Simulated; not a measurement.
# Timings for Sr8O8: PBE, MP2 and more

Sr8O8 has 16 atoms, and is taken here as neutral and with spin multiplicity 1. A run at the MP2/def2-SVP level (296 basis functions) finished in 29 s, on 4 threads of an Arm Neoverse V1, building on an earlier run. Every run below took under a minute.

Neighbour distances: Sr–Sr 3.42 to 4.51 Å, Sr–O 2.19 to 2.44 Å. Single points, computed with an electronic-structure code. Settings: no search from other starts. Each run used 4 threads of an Arm Neoverse V1.
- PBE-D4 (def2-SVP, 296 functions; core potential; started from an earlier run): 21 s; energy −847.22567 hartree, HOMO–LUMO gap 0.70 eV
- r²SCAN-D4 (def2-SVP, 296 functions; core potential; started from an earlier run; also forces): 44 s; energy −847.63714 hartree, HOMO–LUMO gap 1.01 eV, dipole 0.10 D
- HF (STO-3G, 216 functions): 32 s; energy −25383.33213 hartree, HOMO–LUMO gap 5.77 eV
- PBE0-D4 (def2-SVP, 296 functions; core potential; started from an earlier run; also forces): 37 s; energy −847.09298 hartree, HOMO–LUMO gap 2.20 eV, dipole 0.10 D
- MP2 (def2-SVP, 296 functions; 8 frozen orbitals; core potential; started from an earlier run): 29 s; energy −844.24883 hartree, correlation energy −2.40004 hartree

No ratio to PBE-D4/def2-SVP is drawn for r²SCAN-D4/def2-SVP, PBE0-D4/def2-SVP or MP2/def2-SVP, because of different settings or a start from an earlier run.

The MP2/def2-SVP run was launched with `dft run in.yaml --threads 4 --pin off --events-out ev --progress --plain --max-ram 6963MiB`.

Each time is the wall time of a single run on a shared host, where other jobs can slow it. The program was a development build of December 2026, and later builds may differ in speed. Results belong to these settings; their convergence is not shown here.
